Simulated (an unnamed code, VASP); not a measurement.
# How long does r²SCAN take for MoTe2?

The system is a crystal of composition MoTe2. A relaxation of cell and atoms at the r²SCAN+rVV10 level (9 atoms, 6×4×4 k mesh) needed 3.7 h in VASP, with 1 MPI rank on an Intel Xeon (Emerald Rapids).

Starting cell: 9 atoms, space group P-3, edges of 4.411, 7.215 and 7.215 Å, angles of 60°, 90° and 90°, 22.10 Å³ per atom. Relaxation of cell and atoms, run with VASP 6.6.1. Settings: plane waves to 550 eV with PAW (Mo_sv, Te); a 6×4×4 k mesh; no spin polarisation. r²SCAN+rVV10 took 3.7 h with 1 MPI rank on an Intel Xeon (Emerald Rapids). Result: relaxed volume 22.72 Å³/atom, no gap.

The time of r²SCAN+rVV10 includes a first relaxation with PBE, which took 61 min.

Starting cell: 18 atoms, space group P1, edges of 8.850, 7.064 and 7.273 Å, angles of 60.9°, 90.4° and 90.5°, 22.07 Å³ per atom. Relaxation of cell and atoms, computed with the unnamed code. Further output: fields on a grid. Settings: plane waves to 420 eV with PAW; a 2×4×4 k mesh; no spin polarisation; PBEsol. Result: relaxed volume 22.00 Å³/atom, no gap.

Each step of the r²SCAN+rVV10 run was launched with `mpirun -np 1 vasp_std > vasp.out`.

Each time is the wall time of a single run on a shared host, where other jobs can slow it. The unnamed code was a development build of December 2026. The results hold for the settings shown, and need not be converged.
